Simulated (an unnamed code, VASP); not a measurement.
# Li2TlH3: results and run times by method

The system is a crystal of composition Li2TlH3. A relaxation of cell and atoms at the r²SCAN+rVV10 level (6 atoms, 8×8×4 k mesh) needed 2.1 min in the unnamed code, on 2 threads of an AMD EPYC 7R13 (Zen 3).

Starting cell: 6 atoms, space group Cm, edges of 5.288, 5.288 and 7.130 Å, angles of 130.5°, 130.5° and 36.9°, 14.56 Å³ per atom. Relaxation of cell and atoms, run with the unnamed code. Settings: plane waves to 500 eV with PAW; an 8×8×4 k mesh; no spin polarisation. r²SCAN+rVV10 took 2.1 min on 2 threads of an AMD EPYC 7R13 (Zen 3). Result: relaxed volume 14.73 Å³/atom, gap 1.88 eV.

The cell is the same as at the start above. Single point with forces and stress, computed with VASP 6.6.1. Settings: plane waves to 750 eV with PAW (H, Li_sv, Tl_d); a 6×6×6 k mesh; no spin polarisation; PBEsol. Result: gap 1.39 eV, pressure 0.0 GPa, largest force 0.008 eV/Å.

The r²SCAN+rVV10 run was launched with `dft run input.yaml --threads 2 --pin off --max-ram 20275MiB --backend cpu --events-out ev --progress --plain --runs-dir out`.

Each time is the wall time of a single run on a shared host, where other jobs can slow it. The times of the unnamed code are those of a development build of December 2026. Gaps are read on the k mesh, which can miss the band edges. The results hold for the settings shown, and need not be converged.
